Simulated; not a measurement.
# How long does CCSD(T) take for CH6BSi?

CH6BSi has 9 atoms, and is taken here with a charge of +1 and with spin multiplicity 1. A run at the CCSD(T)/def2-TZVPP level (188 basis functions) finished in 20 s, on 2 threads of an Arm Neoverse V2.

Neighbour distances include: Si–C 1.80 Å, B–Si 1.90 Å, B–C 1.64 Å, Si–H 1.48 to 1.65 Å. Single points, run with an electronic-structure code. Settings: def2-TZVPP (188 functions). Hardware for each run: 2 threads of an Arm Neoverse V2.

| Method | Energy (hartree) | Correlation energy (hartree) | HOMO–LUMO gap (eV) | Wall time | Notes |
| --- | --- | --- | --- | --- | --- |
| PBE-D4 | −355.48074 | – | – | 1.4 s |  |
| r²SCAN-D4 | −355.66042 | – | – | 3.2 s |  |
| B3LYP-D4 | −355.76430 | – | – | 2.3 s |  |
| PBE0-D4 | −355.52406 | – | 6.63 | 2.0 s |  |
| ωB97M-V | −355.65921 | – | – | 6.5 s |  |
| CCSD(T) | −355.11676 | −0.45550 | – | 20 s | 7 frozen orbitals |

At the same numerical settings on the same kind of machine, r²SCAN-D4 took about 2.2 times as long as PBE-D4, ωB97M-V about 4.5 times and CCSD(T) about 13 times.

The CCSD(T) run was launched with `dft run in.yaml --threads 2 --pin off --events-out ev --progress --plain --max-ram 4352MiB`.

Times are wall-clock times, each measured once on a host shared with other jobs, which makes it rough. The program was a development build of December 2026, and later builds may differ in speed. Unless noted, its times include a search for a lower state from other starts. The results hold for the settings shown, and need not be converged.
